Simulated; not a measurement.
How long does r²SCAN take for C4H8N2Si?

C4H8N2Si (SMILES NC1=C[SiH2]C(N)=C1) has 15 atoms, and is taken here as neutral and with spin multiplicity 1. A run at the r²SCAN-D4/def2-SVP level (142 basis functions) needed 1.1 s, on 2 threads of an AMD EPYC 9R45 (Zen 5). Every run below took under ten seconds.

Neighbour distances include: Si–C 1.85 to 1.91 Å, C–N 1.37 Å, C–C 1.35 to 1.45 Å, Si–H 1.47 Å. Single points, run with an electronic-structure code. Hardware for each run: 2 threads of an AMD EPYC 9R45 (Zen 5).

Method     Basis                     Energy (hartree)  HOMO–LUMO gap (eV)  Wall time  Notes
r²SCAN-D4  def2-SVP (142 functions)  −555.74573        3.10                1.1 s      no search from other starts
HF         STO-3G (47 functions)     −547.29644        –                   0.16 s

No cost ratio is given, since the runs differ in settings.

The r²SCAN-D4/def2-SVP run was launched with:
    dft run input.yaml --threads 2 --pin off --max-ram 5220MiB --events-out events.jsonl --progress --plain --runs-dir runs

Each time is the wall time of a single run on a host shared with other jobs, which makes it rough. The times of the program are those of a development build of December 2026. Unless noted, its times include a search for a lower state from other starts. Results belong to these settings; their convergence is not shown here.
